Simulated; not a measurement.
# Mo17H2S36: results and run times by method

The system is a supercell of composition Mo17H2S36 with a charge of −2 per cell. A run at the HSE06 level (55 atoms, 1×1×1 shifted k mesh) needed 21 s, on one NVIDIA H100 GPU and 2 threads of an AMD EPYC 7R13 (Zen 3), building on an earlier run.

Cell: 55 atoms, edges of 9.367, 9.367 and 12.083 Å, angles of 90°, 90° and 120°, 16.69 Å³ per atom. Single points with forces, run with an electronic-structure code. Settings: a 1×1×1 shifted k mesh; no spin polarisation. Each run used one NVIDIA H100 GPU and 2 threads of an AMD EPYC 7R13 (Zen 3).
- LDA (plane waves to 420 eV with PAW (an earlier set)): 4.3 s; gap 0.22 eV, largest force 0.422 eV/Å
- PBE (plane waves to 550 eV with PAW (an earlier set)): 10 s; gap 0.24 eV, largest force 0.017 eV/Å
- r²SCAN (plane waves to 500 eV with PAW (an earlier set)): 18 s; gap 0.32 eV, largest force 0.299 eV/Å
- HSE06 (plane waves to 420 eV with PAW (an earlier set); started from an earlier run; also populations and analysis of states): 21 s; largest force 0.606 eV/Å

No ratio to PBE is drawn for r²SCAN or HSE06, since the runs differ in settings. At one k point in this cell, the results of HSE06 may be off.

Times are wall-clock times, each measured once on a shared host, where other jobs can slow it. Other jobs may have used the GPU too. The times of the program are those of a development build of December 2026. Gaps lie between the cell's highest filled and lowest empty level on the k mesh. The 1×1×1 mesh is coarse, and a denser one would cost more. The results hold for the settings shown, and need not be converged.
